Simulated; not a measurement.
# The cost of calculations on Sn24HO48

The system is a supercell of composition Sn24HO48 with a charge of −1 per cell. A relaxation of the atoms at the HSE06 level (73 atoms, 1×1×1 shifted k mesh) finished in 32 s, on one NVIDIA GB200 GPU and 8 threads of an Arm Neoverse V2.

Starting cell: 73 atoms, edges of 9.538, 9.538 and 9.636 Å, angles of 90°, 12.01 Å³ per atom. Relaxation of the atoms, computed with an electronic-structure code. Further output: populations and analysis of states. Settings: plane waves to 420 eV with PAW; a 1×1×1 shifted k mesh; no spin polarisation; symmetry off. HSE06 took 32 s on one NVIDIA GB200 GPU and 8 threads of an Arm Neoverse V2. Result: gap 1.76 eV.

At one k point in this cell, the results of HSE06 may be off.

Starting cell: 73 atoms, edges of 9.538, 9.538 and 9.636 Å, angles of 90°, 12.01 Å³ per atom. Its atoms' positions may differ from those above. Relaxation of the atoms, run with an electronic-structure code. Further output: populations. Settings: plane waves to 420 eV with PAW; a 1×1×1 shifted k mesh; no spin polarisation; symmetry off. PBEsol took 10 s on one NVIDIA GB200 GPU and 8 threads of an Arm Neoverse V2. Result: gap 1.45 eV.

The HSE06 run was launched with `dft run in.yaml --threads 8 --pin off --max-ram 118750MiB --runs-dir r --events-out ev --progress --plain --backend cuda --devices 0, --max-vram 170GiB`.

Times are wall-clock times, each measured once on a shared host, where other jobs can slow it. Other jobs may have used the GPU too. The program was a development build of December 2026, and later builds may differ in speed. Gaps lie between the cell's highest filled and lowest empty level on the k mesh. Results belong to these settings; their convergence is not shown here.
